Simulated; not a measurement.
# The cost of calculations on Mg3Hg

The system is a crystal of composition Mg3Hg. A relaxation of cell and atoms at the r²SCAN level (8 atoms, 9×9×8 k mesh) needed 2.1 min, on 1 thread of an Intel Xeon Platinum 8488C (Sapphire Rapids). Every run below took under five minutes.

Starting cell: 8 atoms, space group P6_3/mmc, edges of 6.249, 6.249 and 4.867 Å, angles of 90°, 90° and 120°, 20.57 Å³ per atom. Relaxations of cell and atoms, computed with an electronic-structure code. Settings: a 9×9×8 k mesh; no spin polarisation.

| Method | Basis | Relaxed volume (Å³/atom) | Gap (eV) | Wall time | Hardware |
| --- | --- | --- | --- | --- | --- |
| PBE | PAW, 420 eV | 21.37 | none | 2.6 min | 1 thread, AMD EPYC 7R43 (Zen 3) |
| r²SCAN | PAW, 500 eV | 20.68 | none | 2.1 min | 1 thread, Intel Xeon Platinum 8488C (Sapphire Rapids) |

No ratio is drawn from the two times, since the runs differ in hardware and settings.

The r²SCAN run was launched with `dft run input.yaml --threads 1 --pin off --max-ram 2560MiB --backend cpu --events-out ev --progress --plain --runs-dir out`.

Times are wall-clock times, each measured once on a host shared with other jobs, which makes it rough. The times of the program are those of a development build of December 2026. Results belong to these settings; their convergence is not shown here.
